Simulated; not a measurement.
Timings for B8N: PBE, CCSD(T) and more

B8N has 9 atoms, and is taken here with a charge of +1 and with spin multiplicity 1. A run at the CCSD(T)/def2-TZVPP level (279 basis functions) finished in 14 min, on 4 threads of an Arm Neoverse V2, building on an earlier run.

Neighbour distances: B–N 1.33 to 1.85 Å, B–B 1.53 to 1.97 Å. Single points, computed with an electronic-structure code. Settings: no search from other starts; started from an earlier run. Each run used 4 threads of an Arm Neoverse V2.

Method     Basis                       Energy (hartree)  Correlation energy (hartree)  HOMO–LUMO gap (eV)  Wall time  Notes
PBE-D4     def2-TZVP (279 functions)   −252.72086        –                             2.27                3.2 s      also forces
r²SCAN-D4  def2-TZVP (279 functions)   −252.91646        –                             2.54                6.0 s
PBE0-D4    def2-TZVP (279 functions)   −252.73509        –                             3.85                3.8 s
ωB97M-V    def2-TZVP (279 functions)   −252.97228        –                             7.53                13 s
ωB97X-V    def2-TZVP (279 functions)   −252.97681        –                             7.76                11 s
MP2        def2-TZVP (279 functions)   −252.32334        −0.95421                      –                   3.9 s      9 frozen orbitals
CCSD(T)    def2-TZVPP (279 functions)  −252.39695        −1.02782                      –                   14 min     9 frozen orbitals

No ratio to PBE-D4/def2-TZVP is drawn for the higher levels, since the runs differ in settings.

The CCSD(T)/def2-TZVPP run was launched with:
    dft run in.yaml --threads 4 --pin off --events-out ev --progress --plain --max-ram 4787MiB

Each time is the wall time of a single run on a host shared with other jobs, which makes it rough. The times of the program are those of a development build of December 2026. The results hold for the settings shown, and need not be converged.
